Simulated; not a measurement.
Ba3MgNb2O9 at 2 levels of theory: results, times and hardware

The system is a crystal of composition Ba3MgNb2O9. A run at the r²SCAN level (15 atoms, 4×4×3 k mesh) took 35 s, on 1 thread of an Arm Neoverse V1. Every run below took under five minutes.

Cell: 15 atoms, space group P-3m1, edges of 5.774, 5.774 and 7.087 Å, angles of 90°, 90° and 120°, 13.64 Å³ per atom. Single points with forces, stress, populations and field gradients, computed with an electronic-structure code. Settings: a 4×4×3 k mesh. Each one ran with 1 thread of an Arm Neoverse V1.

Method   Basis                           Gap (eV)  Pressure (GPa)  Largest force (eV/Å)  Wall time  Notes
PBE+SOC  fully relativistic PAW, 420 eV  2.90      3.5             0.006                 2.5 min    noncollinear spin
r²SCAN   PAW, 500 eV                     3.31      0.5             0.177                 35 s       no spin polarisation

No cost ratio is given, since the runs differ in settings.

The r²SCAN run was launched with:
    dft run input.yaml --threads 1 --pin off --max-ram 2560MiB --backend cpu --events-out ev --progress --plain --runs-dir out

Times are wall-clock times, each measured once on a shared host, where other jobs can slow it. The program was a development build of December 2026, and later builds may differ in speed. With spin, its times can include a search for a lower state. Gaps are read on the k mesh, which can miss the band edges. Results belong to these settings; their convergence is not shown here.
